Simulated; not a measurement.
# What PBE and PBE0 cost for Si2N2H6

Si2N2H6 has 10 atoms, and is taken here with a charge of +1 and with spin multiplicity 2. A run at the PBE0-D4/def2-TZVP level (172 basis functions) finished in 13 s, on 2 threads of an Arm Neoverse V2, building on an earlier run.

Neighbour distances: Si–Si 2.56 Å, Si–N 1.76 Å, Si–H 1.51 Å, N–H 1.02 Å. Single points, computed with an electronic-structure code. Settings: def2-TZVP (172 functions); unrestricted; no search from other starts; started from an earlier run. Each one ran with 2 threads of an Arm Neoverse V2.

| Method | Energy (hartree) | Wall time |
| --- | --- | --- |
| PBE-D4 | −691.48747 | 3.9 s |
| r²SCAN-D4 | −691.80326 | 11 s |
| PBE0-D4 | −691.53814 | 13 s |

No ratio to PBE-D4 is drawn for r²SCAN-D4 or PBE0-D4, because of a start from an earlier run.

The PBE0-D4 run was launched with `dft run in.yaml --threads 2 --pin off --events-out ev --progress --plain --max-ram 4352MiB`.

Each time is the wall time of a single run on a host shared with other jobs, which makes it rough. The program was a development build of December 2026, and later builds may differ in speed. Results belong to these settings; their convergence is not shown here.
